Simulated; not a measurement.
# WMoO6 at 5 levels of theory: results, times and hardware

The system is a crystal of composition WMoO6. A run at the HSE06 level (8 atoms, 4×4×2 k mesh) needed 1.8 min, on 4 threads of an AMD EPYC 7R43 (Zen 3). Every run below took under five minutes.

Cell: 8 atoms, space group Amm2, edges of 3.914, 3.914 and 7.363 Å, angles of 90°, 90° and 89.5°, 14.10 Å³ per atom. Single points with forces, stress and bands on a path, run with an electronic-structure code. Settings: no spin polarisation. Each one ran with 4 threads of an AMD EPYC 7R43 (Zen 3).

| Method | Basis | k mesh | Gap (eV) | Pressure (GPa) | Largest force (eV/Å) | Wall time |
| --- | --- | --- | --- | --- | --- | --- |
| PBE | PAW, 420 eV | 6×6×4 | 1.57 | 5.0 | 0.445 | 14 s |
| r²SCAN | PAW, 500 eV | 6×6×4 | 1.85 | 0.0 | 0.002 | 18 s |
| HSE06 | PAW, 420 eV | 4×4×2 | 2.73 | −3.2 | 0.793 | 1.8 min |
| PBE0 | PAW, 420 eV | 4×4×2 | 3.48 | −3.2 | 0.820 | 1.7 min |

No ratio to PBE is drawn for r²SCAN, HSE06 or PBE0, since the runs differ in settings.

Starting cell: 8 atoms, space group Amm2, edges of 3.890, 3.890 and 7.392 Å, angles of 90°, 90° and 89.7°, 13.99 Å³ per atom. Relaxation of cell and atoms, run with an electronic-structure code. Further output: fields on a grid. Settings: plane waves to 500 eV with PAW; a 6×6×4 k mesh; no spin polarisation. r²SCAN+rVV10 took 95 s on 4 threads of an Intel Xeon Platinum 8488C (Sapphire Rapids). Result: relaxed volume 13.97 Å³/atom, gap 1.80 eV.

The HSE06 run was launched with `dft run input.yaml --threads 4 --pin off --max-ram 5529MiB --backend cpu --events-out ev --progress --plain --runs-dir out`.

Each time is the wall time of a single run on a shared host, where other jobs can slow it. The program was a development build of December 2026, and later builds may differ in speed. Gaps are read on the k mesh, which can miss the band edges. The results hold for the settings shown, and need not be converged.
